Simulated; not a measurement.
# What PBE and CCSDT(Q) cost for GaB

GaB has 2 atoms, and is taken here as neutral and with spin multiplicity 1. A run at the CCSDT(Q)/aug-cc-pVDZ level (59 basis functions) took 8.0 s, on 1 thread of an AMD EPYC 7B13 (Zen 3). Every run below took under a minute.

No bond of normal length joins B and Ga, which come within 2.77 Å. Single points, computed with an electronic-structure code. Each one ran with 1 thread of an AMD EPYC 7B13 (Zen 3).

| Method | Basis | Energy (hartree) | Correlation energy (hartree) | Wall time | Notes |
| --- | --- | --- | --- | --- | --- |
| LDA | aug-cc-pVDZ (59 functions) | −1946.15258 | – | 6.5 s | unrestricted |
| PBE | aug-cc-pVDZ (59 functions) | −1949.15144 | – | 13 s | unrestricted |
| B97M-V | aug-cc-pVDZ (59 functions) | −1949.11598 | – | 50 s | unrestricted |
| r²SCAN | aug-cc-pVDZ (59 functions) | −1949.44595 | – | 36 s | unrestricted |
| HF | aug-cc-pVDZ (59 functions) | −1947.74319 | – | 7.5 s | unrestricted |
| B3LYP | aug-cc-pVDZ (59 functions) | −1949.54137 | – | 18 s | unrestricted |
| PBE0 | aug-cc-pVDZ (59 functions) | −1949.19021 | – | 9.0 s | unrestricted |
| ωB97M-V | aug-cc-pVDZ (59 functions) | −1949.36336 | – | 28 s | unrestricted |
| B2PLYP | aug-cc-pVDZ (59 functions) | −1949.03755 | – | 8.0 s | 15 frozen orbitals; unrestricted |
| MP2 | def2-SVPD (58 functions) | −1947.57475 | −0.07744 | 16 s | 15 frozen orbitals; unrestricted; also forces |
| RPA@PBE | aug-cc-pVDZ (59 functions) | −1947.93100 | −0.21580 | 16 s | 15 frozen orbitals; unrestricted |
| CCSD(T) | aug-cc-pVDZ (59 functions) | −1947.86536 | −0.12217 | 55 s | 15 frozen orbitals; unrestricted |
| CCSDT(Q) | aug-cc-pVDZ (59 functions) | −1947.86362 | −0.14253 | 8.0 s | 15 frozen orbitals |

No ratio to PBE/aug-cc-pVDZ is drawn for the higher levels, because of different settings or searches for a lower state. ⟨S²⟩ of the unrestricted determinant reaches 1.05, against 0.00 for a pure spin state. The T1 diagnostic reaches 0.073, so coupled cluster is less dependable here than usual.

The CCSDT(Q)/aug-cc-pVDZ run was launched with `dft run in.yaml --threads 1 --pin off --events-out ev --progress --plain --max-ram 2393MiB`.

Times are wall-clock times, each measured once on a host shared with other jobs, which makes it rough. The program was a development build of December 2026, and later builds may differ in speed. Unless noted, its times include a search for a lower state from other starts. Results belong to these settings; their convergence is not shown here.
